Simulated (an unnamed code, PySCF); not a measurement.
# The cost of calculations on C2H4N2O

C2H4N2O (SMILES N=C=C(N)O) has 9 atoms, and is taken here as neutral and with spin multiplicity 1. A run at the CCSD(T)/def2-TZVPP level (211 basis functions) needed 1.9 min in the unnamed code, on 2 threads of an Arm Neoverse V2.

Neighbour distances include: C–O 1.37 Å, C–N 1.23 to 1.40 Å, C–C 1.31 Å, O–H 0.96 Å. Single points, run with the unnamed code. Each run used 2 threads of an Arm Neoverse V2.

| Method | Basis | Energy (hartree) | Correlation energy (hartree) | HOMO–LUMO gap (eV) | Dipole (D) | Wall time | Notes |
| --- | --- | --- | --- | --- | --- | --- | --- |
| LDA | def2-TZVPP (211 functions) | −261.25661 | – | 2.58 | – | 1.2 s |  |
| BLYP-D4 | def2-TZVPP (211 functions) | −263.33449 | – | 2.75 | – | 1.9 s |  |
| B97M-V | def2-TZVPP (211 functions) | −263.34419 | – | 3.38 | – | 7.5 s |  |
| r²SCAN-D4 | def2-TZVPP (211 functions) | −263.24419 | – | 3.11 | 0.69 | 4.5 s | also forces |
| CAM-B3LYP-D4 | def2-TZVPP (211 functions) | −263.27502 | – | 7.53 | – | 2.9 s |  |
| HSE06-D4 | def2-TZVPP (211 functions) | −263.07800 | – | 4.23 | – | 2.7 s |  |
| PBE0-D4 | def2-TZVPP (211 functions) | −263.09107 | – | 5.02 | – | 2.5 s |  |
| B2PLYP | def2-TZVPP (211 functions) | −263.18417 | – | – | – | 5.5 s | 5 frozen orbitals |
| MP2 | def2-QZVPP (405 functions) | −262.89119 | −1.02439 | – | – | 20 s | 5 frozen orbitals |
| RPA@PBE | def2-TZVPP (211 functions) | −263.28507 | −1.48669 | – | – | 5.0 s | 5 frozen orbitals |
| CCSD(T) | def2-TZVPP (211 functions) | −262.87257 | −1.01773 | – | – | 1.9 min | 5 frozen orbitals |

At the same numerical settings on the same kind of machine, B2PLYP/def2-TZVPP took about 4.6 times as long as LDA/def2-TZVPP, RPA@PBE/def2-TZVPP about 4.2 times and CCSD(T)/def2-TZVPP about 95 times. No ratio to LDA/def2-TZVPP is drawn for r²SCAN-D4/def2-TZVPP or MP2/def2-QZVPP, since the runs differ in settings.

Neighbour distances include: C–O 1.37 Å, C–N 1.23 to 1.40 Å, C–C 1.31 Å, O–H 0.96 Å. Single point, run with PySCF 2.14.0. Settings: ANO-RCC-VDZP (90 functions); sfX2C. G₀W₀@B3LYP result: HOMO–LUMO gap 8.91 eV.

The GW gap is that between quasiparticle levels.

The CCSD(T)/def2-TZVPP run was launched with `dft run in.yaml --threads 2 --pin off --events-out ev --progress --plain --max-ram 4352MiB`.

Times are wall-clock times, each measured once on a host shared with other jobs, which makes it rough. The unnamed code was a development build of December 2026, and later builds may differ in speed. Unless noted, its times include a search for a lower state from other starts. The results hold for the settings shown, and need not be converged.
